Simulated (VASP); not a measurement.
# Li (Im-3m) in VASP: further runs

Aim: see how the results for Li move with the level of theory and the settings. Levels: PBEsol, PBE. Tasks: phonons, elastic constants, optimise.

All numbers are computed with VASP 6.6.1; they aren't measurements. Logs are shortened: lines on timing, memory, paths and dates and some standing lists are left out, and cuts for length are marked.

## Step 1: Starting point

Symmetry: Im-3m, No. 229, cubic system. The conventional cell has a = 3.509 Å, b = 3.509 Å, c = 3.509 Å, α = 90.00°, β = 90.00°, γ = 90.00°. Li (site symmetry m-3m) has 8 Li at 3.04 Å as nearest neighbours.

## Step 2: Phonons, PBEsol

File INCAR:

```
SYSTEM = Li
ALGO = Normal
EDIFF = 1E-8
ENCUT = 520
GGA = PS
IBRION = 8
ISIF = 2
ISMEAR = -1
LASPH = .True.
LCHARG = .False.
LREAL = .False.
LWAVE = .False.
NELM = 60
NSW = 1
PREC = Accurate
SIGMA = 0.05
```

File KPOINTS:

```
k-points
0
Gamma
  10 10 10
  0 0 0
```

File POSCAR:

```
Li
1.0
   -1.7546500000      1.7546500000      1.7546500000
    1.7546500000     -1.7546500000      1.7546500000
    1.7546500000      1.7546500000     -1.7546500000
Li
1
Direct
    0.0000000000      0.0000000000      0.0000000000
```

Potentials or basis: VASP PAW PBE potentials, release 64 (Li_sv).

The run is started by

```
$ cat potpaw_PBE.64/Li_sv/POTCAR > POTCAR
$ mpirun -np 1 vasp_std > vasp.out
```

OUTCAR:

```text
SYSTEM = Li
   EDIFF = 1E-8
   ENCUT = 520
   GGA = PS
   IBRION = 8
   ISIF = 2
   ISMEAR = -1
   LASPH = .True.
   LREAL = .False.
   NELM = 60
   NSW = 1
   PREC = Accurate

 ion  position               nearest neighbor table
   1  0.000  0.000  0.000-

  LATTYP: Found a body centered cubic cell.
 ALAT       =     3.5093000000

  Lattice vectors:

 A1 = (  -1.7546500000,   1.7546500000,   1.7546500000)
 A2 = (   1.7546500000,  -1.7546500000,   1.7546500000)
 A3 = (   1.7546500000,   1.7546500000,  -1.7546500000)

Analysis of symmetry for initial positions (statically):
=====================================================================
 Subroutine PRICEL returns:
 Original cell was already a primitive cell.

 Routine SETGRP: Setting up the symmetry group for a
 body centered cubic supercell.

 Subroutine GETGRP returns: Found 48 space group operations
 (whereof 48 operations were pure point group operations)
 out of a pool of 48 trial point group operations.

The static configuration has the point symmetry O_h .

Analysis of symmetry for dynamics (positions and initial velocities):
=====================================================================
 Subroutine PRICEL returns:
 Original cell was already a primitive cell.

 Routine SETGRP: Setting up the symmetry group for a
 body centered cubic supercell.

 Subroutine GETGRP returns: Found 48 space group operations
 (whereof 48 operations were pure point group operations)
 out of a pool of 48 trial point group operations.

The dynamic configuration has the point symmetry O_h .

 Subroutine INISYM returns: Found 48 space group operations
 (whereof 48 operations are pure point group operations),
 and found     1 'primitive' translations

----------------------------------------------------------------------------------------

                                     Primitive cell

[... 331 lines left out ...]
      1     -45.5577      2.00000
      2      -1.1665      2.00000
      3       7.4305      0.00000
      4      10.2226      0.00000
      5      12.4720      0.00000

 [... further k-points ...]
[... 5 lines left out ...]
  --------------------------------------------------------------------------------------
  -------------------------------------------------------------------------------------
  Total       -0.1136819     -0.1136819     -0.1136819     -0.0000000     -0.0000000     -0.0000000
  in kB       -8.4288898     -8.4288898     -8.4288898     -0.0000000     -0.0000000     -0.0000000
  external PRESSURE =      -8.4288898 kB  Pullay stress =       0.0000000 kB

 VOLUME and BASIS-vectors are now :
 -----------------------------------------------------------------------------
  energy-cutoff  :      520.00
  volume of cell :       21.61
      direct lattice vectors                 reciprocal lattice vectors
    -1.754650000  1.754650000  1.754650000     0.000000000  0.284957114  0.284957114
     1.754650000 -1.754650000  1.754650000     0.284957114  0.000000000  0.284957114
     1.754650000  1.754650000 -1.754650000     0.284957114  0.284957114  0.000000000

 POSITION                                       TOTAL-FORCE (eV/Angst)
 -----------------------------------------------------------------------------------
      0.00000      0.00000      0.00000         0.000000      0.000000     -0.000000
 -----------------------------------------------------------------------------------
    total drift:                               -0.000000     -0.000000      0.000000

  FREE ENERGIE OF THE ION-ELECTRON SYSTEM (eV)
  ---------------------------------------------------
  free  energy   TOTEN  =        -1.9580442781 eV

  energy  without entropy=       -1.9516858742  energy(sigma->0) =       -1.95486508

[... ionic steps 2 to 3 ...]

--------------------------------------- Ionic step        4  -------------------------------------------

 Free energy of the ion-electron system (eV)
  ---------------------------------------------------
  ---------------------------------------------------
  free energy    TOTEN  =        -0.17676818 eV

  energy without entropy =       -0.17676818

------------------------ aborting loop because EDIFF is reached ----------------------------------------

 INTERNAL STRAIN TENSOR  FOR ION    1  DIRECTION 1   (eV/Angst):
 -----------------------------------------------------------------------------
     0.00523 -0.00000  0.00000
     0.00000  0.00568  0.00000
     0.00000  0.00000  0.00568

 INTERNAL STRAIN TENSOR FOR ION    1 for displacements in x,y,z  (eV/Angst):
          X           Y           Z          XY          YZ          ZX
  --------------------------------------------------------------------------------
  x     0.00000     0.00000     0.00000     0.00000     0.00000     0.00000
  y     0.00000     0.00000     0.00000     0.00000     0.00000     0.00000
  z     0.00000     0.00000     0.00000     0.00000     0.00000     0.00000

 SECOND DERIVATIVES (NOT SYMMETRIZED)
 ------------------------------------
               1X          1Y          1Z
  1X     0.062686    0.000000    0.000000
  1Y     0.000000    0.062686    0.000000
  1Z     0.000000    0.000000    0.062686

 Eigenvectors and eigenvalues of the dynamical matrix
 ----------------------------------------------------

   1 f/i=    1.478354 THz     9.288774 2PiTHz   49.312591 cm-1     6.113979 meV
             X         Y         Z           dx          dy          dz
      0.000000  0.000000  0.000000     1.000000    0.000000    0.000000

   2 f/i=    1.478354 THz     9.288774 2PiTHz   49.312591 cm-1     6.113979 meV
             X         Y         Z           dx          dy          dz
      0.000000  0.000000  0.000000     0.000000    1.000000    0.000000

   3 f/i=    1.478354 THz     9.288774 2PiTHz   49.312591 cm-1     6.113979 meV
             X         Y         Z           dx          dy          dz
      0.000000  0.000000  0.000000     0.000000    0.000000    1.000000

--------------------------------------------------------------------------------------------------------

 ELASTIC MODULI CONTR FROM IONIC RELAXATION (kBar)
 Direction    XX          YY          ZZ          XY          YZ          ZX
 --------------------------------------------------------------------------------
 XX           0.0000      0.0000      0.0000      0.0000      0.0000      0.0000
 YY           0.0000      0.0000      0.0000      0.0000      0.0000      0.0000
 ZZ           0.0000      0.0000      0.0000      0.0000      0.0000      0.0000
 XY           0.0000      0.0000      0.0000      0.0000      0.0000      0.0000
 YZ           0.0000      0.0000      0.0000      0.0000      0.0000      0.0000
 ZX           0.0000      0.0000      0.0000      0.0000      0.0000      0.0000
 --------------------------------------------------------------------------------
```

stdout:

```text
POSCAR found type information on POSCAR Li
 POSCAR found :  1 types and       1 ions
 scaLAPACK will be used
 -----------------------------------------------------------------------------
|                                                                             |
|                                                                             |
|     You enforced a specific xc type in the INCAR file but a different       |
|     I HOPE YOU KNOW WHAT YOU ARE DOING!                                     |
|                                                                             |
 -----------------------------------------------------------------------------

 LDA part: xc-table for (Slater+PW92), standard interpolation
 POSCAR, INCAR and KPOINTS ok, starting setup
 FFT: planning ... GRIDC
 FFT: planning ... GRID_SOFT
 FFT: planning ... GRID
 WAVECAR not read
 entering main loop
 Linear response reoptimize wavefunctions to high precision
 Linear response DOF=           1
 Linear response progress:
 first order change of Fermi-energy  -0.53581E-04
 force on displaced ion       1 direction 1 :   0.063   0.000   0.000
 Linear response finished
```

Run time: 33 s. Hardware: 1 thread of AMD EPYC 7R13, shared host; peak memory 0.12 GiB.

What came out:

```
Highest phonon frequency at Γ : -49 cm⁻¹
Most unstable mode            : 49i cm⁻¹
```

Phonon frequencies in cm⁻¹ (negative: imaginary):
```
              q point  frequencies
(0.000, 0.000, 0.000)  -49 -49 -49
```

Caveat: the cutoff is under 1.25 times the usual one of these potentials, so pressure, stress and relaxed cells hold a basis-set (Pulay) error; some modes are imaginary; the PAW data sets were made with another functional, which shifts forces and pressure a little.

## Step 3: Elastic constants, PBE

File INCAR:

```
SYSTEM = Li
PREC = Accurate
ENCUT = 600
EDIFF = 1E-8
ISMEAR = -1
SIGMA = 0.05
LREAL = .False.
LASPH = .True.
NELM = 60
ALGO = Normal
ISIF = 3
LWAVE = .False.
LCHARG = .True.
GGA = PE
IBRION = 6
NFREE = 2
POTIM = 0.015
NSW = 1
```

File KPOINTS:

```
Automatic mesh
0
Gamma
  8 8 8
  0 0 0
```

POSCAR is that of step 2.

Potentials or basis: VASP PAW PBE potentials, release 64 (Li_sv).

The run is started by

```
$ cat potpaw_PBE.64/Li_sv/POTCAR > POTCAR
$ mpirun -np 1 vasp_std > vasp.out
```

OUTCAR:

```text
SYSTEM = Li
   PREC = Accurate
   ENCUT = 600
   EDIFF = 1E-8
   ISMEAR = -1
   LREAL = .False.
   LASPH = .True.
   NELM = 60
   ISIF = 3
   GGA = PE
   IBRION = 6
   NFREE = 2
   POTIM = 0.015
   NSW = 1

 ion  position               nearest neighbor table
   1  0.000  0.000  0.000-

  LATTYP: Found a body centered cubic cell.
 ALAT       =     3.5093000000

  Lattice vectors:

 A1 = (  -1.7546500000,   1.7546500000,   1.7546500000)
 A2 = (   1.7546500000,  -1.7546500000,   1.7546500000)
 A3 = (   1.7546500000,   1.7546500000,  -1.7546500000)

Analysis of symmetry for initial positions (statically):
=====================================================================
 Subroutine PRICEL returns:
 Original cell was already a primitive cell.

 Routine SETGRP: Setting up the symmetry group for a
 body centered cubic supercell.

 Subroutine GETGRP returns: Found 48 space group operations
 (whereof 48 operations were pure point group operations)
 out of a pool of 48 trial point group operations.

The static configuration has the point symmetry O_h .

Analysis of symmetry for dynamics (positions and initial velocities):
=====================================================================
 Subroutine PRICEL returns:
 Original cell was already a primitive cell.

 Routine SETGRP: Setting up the symmetry group for a
 body centered cubic supercell.

 Subroutine GETGRP returns: Found 48 space group operations
 (whereof 48 operations were pure point group operations)
 out of a pool of 48 trial point group operations.

The dynamic configuration has the point symmetry O_h .

 Subroutine INISYM returns: Found 48 space group operations
 (whereof 48 operations are pure point group operations),
 and found     1 'primitive' translations

----------------------------------------------------------------------------------------

                                     Primitive cell

  volume of cell :      21.6088

  direct lattice vectors                    reciprocal lattice vectors
    -1.754650000  1.754650000  1.754650000     0.000000000  0.284957114  0.284957114
     1.754650000 -1.754650000  1.754650000     0.284957114  0.000000000  0.284957114
     1.754650000  1.754650000 -1.754650000     0.284957114  0.284957114  0.000000000

  length of vectors
     3.039142950  3.039142950  3.039142950     0.402990215  0.402990215  0.402990215

  position of ions in fractional coordinates (direct lattice)
     0.000000000  0.000000000  0.000000000

[... 131 lines left out ...]
  -------------------------------------------------------------------------------------
  Total       -0.1162687     -0.1162687     -0.1162687      0.0000000     -0.0000000      0.0000000
  in kB       -8.6206866     -8.6206866     -8.6206866      0.0000000     -0.0000000      0.0000000
  external PRESSURE =      -8.6206866 kB  Pullay stress =       0.0000000 kB
[... 86 lines left out ...]
  FREE ENERGIE OF THE ION-ELECTRON SYSTEM (eV)
  ---------------------------------------------------
  free  energy   TOTEN  =        -1.8949345388 eV

  energy  without entropy=       -1.8874438944  energy(sigma->0) =       -1.89118922

[... ionic steps 4 to 12 ...]

--------------------------------------- Ionic step       13  -------------------------------------------

 number of electron       2.9999992 magnetization

------------------------ aborting loop because EDIFF is reached ----------------------------------------
[... 65 lines left out ...]
--------------------------------------- Ionic step       15  -------------------------------------------

 number of electron       2.9999996 magnetization

 Free energy of the ion-electron system (eV)
  ---------------------------------------------------
  ext. energy  EPLUGINS =         0.00000000
  ---------------------------------------------------
  free energy    TOTEN  =        -1.89326289 eV

  energy without entropy =       -1.88567194  energy(sigma->0) =       -1.88946742

 E-fermi :   0.4907     XC(G=0):  -6.8907

 val. band max:        0.4175465984   @ k =   0.2500   0.2500   0.0000
 cond. band min:       0.5490725749   @ k =   0.3750   0.1250   0.0000
 fundamental gap:      0.1315259765
 Fermi energy:         0.4907247182

 k-point     1 :       0.0000    0.0000    0.0000
  band No.  band energies     occupation
      1     -46.1867      2.00000
      2      -3.0249      2.00000
      3      14.4006      0.00000
      4      14.4006      0.00000
      5      14.4006      0.00000
[... 177 lines left out ...]
 k-point    24 :      -0.3750    0.3750    0.2500
  band No.  band energies     occupation
      1     -46.1687      2.00000
      2       0.7909      0.00493
      3       6.1033      0.00000
      4       7.5580      0.00000
      5      10.8415      0.00000

 [... further k-points ...]
[... 5 lines left out ...]
  --------------------------------------------------------------------------------------
  -------------------------------------------------------------------------------------
  Total       -0.1163914     -0.1163914     -0.1163914      0.0000000     -0.0000000     -0.0000000
  in kB       -8.6297875     -8.6297875     -8.6297875      0.0000000     -0.0000000     -0.0000000
  external PRESSURE =      -8.6297875 kB  Pullay stress =       0.0000000 kB
[... 16 lines left out ...]
  FREE ENERGIE OF THE ION-ELECTRON SYSTEM (eV)
  ---------------------------------------------------
  free  energy   TOTEN  =        -1.8932628932 eV

  energy  without entropy=       -1.8856719379  energy(sigma->0) =       -1.88946742

 INTERNAL STRAIN TENSORS FROM STRAINED CELLS
 ============================================

 INTERNAL STRAIN TENSOR FOR ION    1 for displacements in x,y,z  (eV/Angst):
          X           Y           Z          XY          YZ          ZX
  --------------------------------------------------------------------------------
  x    -0.00000     0.00000    -0.00000     0.00000    -0.00000     0.00000
  y    -0.00000     0.00000    -0.00000     0.00000     0.00000     0.00000
  z     0.00000    -0.00000     0.00000     0.00000    -0.00000     0.00000

 INTERNAL STRAIN TENSORS FROM DISPLACED ATOMS
 ============================================

 INTERNAL STRAIN TENSOR FOR ION    1 for displacements in x,y,z  (eV/Angst):
          X           Y           Z          XY          YZ          ZX
  --------------------------------------------------------------------------------
  x     0.00000     0.00000     0.00000     0.00000     0.00000     0.00000
  y     0.00000     0.00000     0.00000     0.00000     0.00000     0.00000
  z     0.00000     0.00000     0.00000     0.00000     0.00000     0.00000

 Eigenvectors and eigenvalues of the dynamical matrix
 ----------------------------------------------------

   1 f/i=    0.000000 THz     0.000000 2PiTHz    0.000000 cm-1     0.000000 meV
             X         Y         Z           dx          dy          dz
      0.000000  0.000000  0.000000     0.371391    0.928477    0.000000

   2 f/i=    0.000000 THz     0.000000 2PiTHz    0.000000 cm-1     0.000000 meV
             X         Y         Z           dx          dy          dz
      0.000000  0.000000  0.000000     0.928477   -0.371391    0.000000

   3 f/i=    0.000000 THz     0.000000 2PiTHz    0.000000 cm-1     0.000000 meV
             X         Y         Z           dx          dy          dz
      0.000000  0.000000  0.000000     0.000000    0.000000    1.000000

--------------------------------------------------------------------------------------------------------

 ELASTIC MODULI CONTR FROM IONIC RELAXATION (kBar)
 Direction    XX          YY          ZZ          XY          YZ          ZX
 --------------------------------------------------------------------------------
 XX           0.0000      0.0000      0.0000      0.0000      0.0000      0.0000
 YY           0.0000      0.0000      0.0000      0.0000      0.0000      0.0000
 ZZ           0.0000      0.0000      0.0000      0.0000      0.0000      0.0000
 XY           0.0000      0.0000      0.0000      0.0000      0.0000      0.0000
 YZ           0.0000      0.0000      0.0000      0.0000      0.0000      0.0000
 ZX           0.0000      0.0000      0.0000      0.0000      0.0000      0.0000
 --------------------------------------------------------------------------------

 TOTAL ELASTIC MODULI (kBar)
 Direction    XX          YY          ZZ          XY          YZ          ZX
 --------------------------------------------------------------------------------
 XX          59.4518    137.5064    137.5064      0.0000     -0.0000     -0.0000
 YY         137.5064     59.4518    137.5064      0.0000      0.0000      0.0000
 ZZ         137.5064    137.5064     59.4518     -0.0000      0.0000      0.0000
 XY           0.0000      0.0000     -0.0000    -76.0134     -0.0000      0.0000
 YZ          -0.0000      0.0000      0.0000     -0.0000    -76.0134     -0.0000
 ZX          -0.0000      0.0000      0.0000      0.0000     -0.0000    -76.0134
 --------------------------------------------------------------------------------
```

It took 57 s on 1 thread of AMD EPYC 9R45 (Zen 5), shared host; peak memory 0.12 GiB.

What came out:

```yaml
Elastic_constants_C11_C12_C44: 5, 13, -8 GPa
Voigt_bulk_modulus: 10 GPa
```

Elastic tensor in Voigt notation (GPa, in the Cartesian axes of the cell as first typed):
```
 5 13 13  0  0  0
13  5 13  0  0  0
13 13  5  0  0  0
 0  0  0 -8  0  0
 0  0  0  0 -8  0
 0  0  0  0  0 -8
```

Clamped-ion elastic tensor (GPa):
```
 5 13 13  0  0  0
13  5 13  0  0  0
13 13  5  0  0  0
 0  0  0 -8  0  0
 0  0  0  0 -8  0
 0  0  0  0  0 -8
```

On the elastic constants: the cell is under a tension of 0.86 GPa (a pressure of −0.86 GPa), the mean of the first three numbers on the first "in kB" line of OUTCAR. By convention, VASP's IBRION = 6 tables give the curvature of the energy in logarithmic strain, while the moduli and stability follow from the slopes of stress against strain. In a stressed cell the two differ by the pressure in the nine constants of the upper-left block (C11, C12, …, C33). So 0.86 GPa was taken from those nine, and the others, such as C44, are unchanged. That makes C11 5 GPa in place of 6, and the Voigt bulk modulus 10 GPa in place of 11. The table in the OUTCAR excerpt is as VASP printed it.

Caveat: the cutoff is under 1.25 times the usual one of these potentials, so pressure, stress and relaxed cells hold a basis-set (Pulay) error; the elastic tensor has a negative eigenvalue, so either the cell is unstable as it stands or the mesh is too thin.

## Step 4: Optimise, PBEsol

This run uses another cell than the first one, of 20.53 Å³/atom, 0.950 times its volume.

File POSCAR:

```
Li
1.0
   -1.7249044231      1.7249044231      1.7249044231
    1.7249044231     -1.7249044231      1.7249044231
    1.7249044231      1.7249044231     -1.7249044231
Li
1
Direct
    0.0000000000      0.0000000000      0.0000000000
```

File INCAR.step1:

```
  ALGO = Normal
  EDIFF = 1E-6
  EDIFFG = -0.02
  ENCUT = 1050
  GGA = PS
  GGA_COMPAT = False
  IBRION = 1
  ISIF = 3
  ISMEAR = 0
  KPAR = 2
  LASPH = True
  LCHARG = False
  LREAL = False
  LWAVE = False
  NELM = 120
  NELMIN = 4
  NSW = 80
  POTIM = 0.2
  PREC = Normal
  SIGMA = 0.3
```

File INCAR.step2:

```
  ALGO = Normal
  EDIFF = 1E-6
  ENCUT = 1050
  GGA = PS
  GGA_COMPAT = False
  ISIF = 2
  ISMEAR = 0
  KPAR = 2
  LASPH = True
  LCHARG = False
  LREAL = False
  LWAVE = False
  NELM = 120
  PREC = Normal
  SIGMA = 0.3
```

File KPOINTS:

```
Automatic mesh
0
Gamma
  15 15 15
  0 0 0
```

Potentials or basis: VASP PAW PBE potentials, release 64 (Li_sv).

The run is started by

```
$ cat potpaw_PBE.64/Li_sv/POTCAR > POTCAR
$ cp INCAR.step1 INCAR
$ cp POSCAR.step1 POSCAR
$ mpirun -np 2 vasp_std > vasp.out
$ cp CONTCAR POSCAR
$ cp INCAR.step2 INCAR
$ mpirun -np 2 vasp_std > vasp.out
```

Wall time 9.1 min (2 MPI ranks of Intel Xeon Platinum 8488C (Sapphire Rapids), shared host).

Caveat: least setting not reached in the range; the PAW data sets were made with another functional, which shifts forces and pressure a little.
